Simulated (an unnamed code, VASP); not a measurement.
# The cost of calculations on PdTeI2

The system is a periodic cell of composition PdTeI2. A relaxation of cell and atoms at the r²SCAN+rVV10 level (8 atoms, 6×6×6 k mesh) needed 3.8 min in the unnamed code, on 4 threads of an AMD EPYC 7R43 (Zen 3).

Starting cell: 8 atoms, edges of 8.059 Å, angles of 95.9°, 95.9° and 142.5°, 37.72 Å³ per atom. Relaxation of cell and atoms, computed with the unnamed code. Settings: plane waves to 500 eV with PAW; a 6×6×6 k mesh; no spin polarisation. r²SCAN+rVV10 took 3.8 min on 4 threads of an AMD EPYC 7R43 (Zen 3). Result: relaxed volume 38.50 Å³/atom, no gap.

The cell is the same as at the start above. Single point with forces and stress, run with VASP 6.6.1. Settings: plane waves to 500 eV with PAW (I, Pd, Te); a 4×4×4 k mesh; no spin polarisation; PBEsol with 1 MPI rank on an Intel Xeon. Result: no gap, pressure 0.0 GPa.

The r²SCAN+rVV10 run was launched with `dft run input.yaml --threads 4 --pin off --max-ram 4608MiB --backend cpu --events-out ev --progress --plain --runs-dir out`.

Each time is the wall time of a single run on a shared host, where other jobs can slow it. The unnamed code was a development build of December 2026, and later builds may differ in speed. The results hold for the settings shown, and need not be converged.
